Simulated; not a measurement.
# Timings for C2HBSi: HF and r²SCAN

C2HBSi (SMILES C#CB=[Si]) has 5 atoms, and is taken here as neutral and with spin multiplicity 1. A run at the r²SCAN-D4/def2-SVP level (65 basis functions) needed 2.9 s, on 1 thread of an Intel Xeon at 2.5 GHz (Skylake/Cascade Lake). Every run below took under ten seconds.

Neighbour distances: B–Si 1.82 Å, C–C 1.22 Å, B–C 1.45 Å, C–H 1.05 Å. Single points, computed with an electronic-structure code. Each run used 1 thread of an Intel Xeon at 2.5 GHz (Skylake/Cascade Lake).
- r²SCAN-D4 (def2-SVP, 65 functions; no search from other starts): 2.9 s; energy −390.67960 hartree
- HF (STO-3G, 25 functions): 0.82 s; energy −385.08089 hartree

No ratio is drawn from the two times, since the runs differ in settings.

The r²SCAN-D4/def2-SVP run was launched with `dft run input.yaml --threads 1 --pin off --max-ram 2610MiB --events-out events.jsonl --progress --plain --runs-dir runs`.

Each time is the wall time of a single run on a shared host, where other jobs can slow it. The program was a development build of December 2026, and later builds may differ in speed. Unless noted, its times include a search for a lower state from other starts. The results hold for the settings shown, and need not be converged.
